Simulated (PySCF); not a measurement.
How long does B3LYP take for DyH16O8?

DyH16O8 has 25 atoms, and is taken here with a charge of +3 and with spin multiplicity 1. A run at the B3LYP level (225 basis functions) needed 43 s in PySCF, on 4 threads of an Arm Neoverse V1, building on an earlier run. Every run below took under a minute.

Neighbour distances: Dy–O 2.45 Å, O–H 0.98 Å. Single points with forces, run with PySCF 2.14.0. Settings: Dy lcecp-1-SVP with ECP55, O def2-SVP, H def2-SVP (225 functions); density fitting; 9 f electrons in the core, outside the multiplicity; started from an earlier run. Hardware for each run: 4 threads of an Arm Neoverse V1.

Method  Energy (hartree)  HOMO–LUMO gap (eV)  Wall time
BP86    −647.37942        5.57                24 s
r²SCAN  −647.04162        6.26                43 s
B3LYP   −647.34868        7.78                43 s
PBE0    −646.67471        8.40                39 s

No ratio to BP86 is drawn for r²SCAN, B3LYP or PBE0, because of a start from an earlier run.

The B3LYP run was launched with:
    OMP_NUM_THREADS=4 python run.py

Each time is the wall time of a single run on a host shared with other jobs, which makes it rough. The results hold for the settings shown, and need not be converged.
